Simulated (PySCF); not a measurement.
The cost of calculations on CH4BBrFS

CH4BBrFS (SMILES CS[BH-](F)Br) has 9 atoms, and is taken here with a charge of −1 and with spin multiplicity 1. A run at the PBE0-D3(BJ)/ma-def2-TZVP level (222 basis functions) finished in 18 s in PySCF, on 1 thread of an Intel Xeon Platinum 8259CL (Cascade Lake).

Neighbour distances include: B–Br 2.10 Å, C–S 1.82 Å, B–S 1.92 Å, B–F 1.40 Å. Single points, run with PySCF 2.14.0 (with in-house routines). Settings: density fitting. Hardware for each run: 1 thread of an Intel Xeon Platinum 8259CL (Cascade Lake).

Method       Basis                         Energy (hartree)  HOMO–LUMO gap (eV)  Wall time
TPSS         cc-pVDZ (107 functions)       −3137.66144       5.29                20 s
PBE0-D3(BJ)  ma-def2-TZVP (222 functions)  −3137.20991       4.80                18 s

No ratio is drawn from the two times, since the runs differ in settings.

Each time is the wall time of a single run on a shared host, where other jobs can slow it. Results belong to these settings; their convergence is not shown here.
